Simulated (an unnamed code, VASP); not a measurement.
# How long does r²SCAN take for BaPdO2?

The system is a crystal of composition BaPdO2. A relaxation of cell and atoms at the r²SCAN+rVV10 level (4 atoms, 8×8×8 k mesh) needed 1.9 min in the unnamed code, on 2 threads of an AMD EPYC 7R13 (Zen 3).

Starting cell: 4 atoms, space group R3m, edges of 6.239 Å, angles of 35.3°, 18.11 Å³ per atom. Relaxation of cell and atoms, computed with the unnamed code. Further output: fields on a grid. Settings: plane waves to 500 eV with PAW; an 8×8×8 k mesh; no spin polarisation. r²SCAN+rVV10 took 1.9 min on 2 threads of an AMD EPYC 7R13 (Zen 3). Result: relaxed volume 18.28 Å³/atom, no gap.

The cell is the same as at the start above. Single point with forces and stress, run with VASP 6.6.1. Settings: plane waves to 600 eV with PAW (Ba_sv, O, Pd); a 6×6×6 k mesh; no spin polarisation; PBEsol, with 1 MPI rank on an Intel Xeon Platinum 8559C (Emerald Rapids). Result: no gap, pressure 1.8 GPa, largest force 0.306 eV/Å.

The r²SCAN+rVV10 run was launched with `dft run input.yaml --threads 2 --pin off --max-ram 29491MiB --backend cpu --events-out ev --progress --plain --runs-dir out`.

Times are wall-clock times, each measured once on a host shared with other jobs, which makes it rough. The times of the unnamed code are those of a development build of December 2026. Results belong to these settings; their convergence is not shown here.
